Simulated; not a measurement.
What PBE and CCSDT(Q) cost for NbH2O

NbH2O has 4 atoms, and is taken here with a charge of +1 and with spin multiplicity 5, which need not be its ground state. A run at the CCSDT(Q)/def2-TZVPP level (115 basis functions) finished in 3.6 min, on one NVIDIA H100 GPU and 2 threads of an AMD EPYC 7R13 (Zen 3). Every run below took under five minutes.

Neighbour distances: Nb–O 2.22 Å, O–H 0.97 Å. Single points, run with an electronic-structure code. Settings: def2-TZVPP (115 functions); unrestricted; core potential.

Method    Energy (hartree)  Correlation energy (hartree)  Wall time  Hardware                                            Notes
PBE       −133.02578        –                             36 s       1 × NVIDIA H100 + 2 threads, AMD EPYC 7R13 (Zen 3)
revPBE    −133.12037        –                             34 s       1 × NVIDIA H100 + 2 threads, AMD EPYC 7R13 (Zen 3)
r²SCAN    −133.09230        –                             46 s       1 × NVIDIA H100 + 2 threads, AMD EPYC 7R13 (Zen 3)  also forces
HF        −132.21836        –                             12 s       1 thread, AMD EPYC 7R13 (Zen 3)
B3LYP     −133.11515        –                             17 s       1 × NVIDIA H100 + 2 threads, AMD EPYC 7R13 (Zen 3)
PBE0      −133.00919        –                             17 s       1 × NVIDIA H100 + 2 threads, AMD EPYC 7R13 (Zen 3)  also forces
ωB97M-V   −132.98335        –                             33 s       1 × NVIDIA H100 + 2 threads, AMD EPYC 7R13 (Zen 3)  also forces
B2PLYP    −132.87913        –                             34 s       1 × NVIDIA H100 + 2 threads, AMD EPYC 7R13 (Zen 3)  5 frozen orbitals
RPA@PBE   −132.72222        −0.52849                      42 s       1 × NVIDIA H100 + 2 threads, AMD EPYC 7R13 (Zen 3)  5 frozen orbitals
CCSDT(Q)  −132.54230        −0.32394                      3.6 min    1 × NVIDIA H100 + 2 threads, AMD EPYC 7R13 (Zen 3)  5 frozen orbitals

No ratio to PBE is drawn for the higher levels, because of different settings or searches for a lower state.

The CCSDT(Q) run was launched with:
    dft run in.yaml --threads 2 --pin off --events-out ev --progress --plain --max-ram 24576MiB --backend cuda --devices 0, --max-vram 18GiB

Each time is the wall time of a single run on a shared host, where other jobs can slow it. Other jobs may have used the GPU too. The times of the program are those of a development build of December 2026. Unless noted, its times include a search for a lower state from other starts. The results hold for the settings shown, and need not be converged.
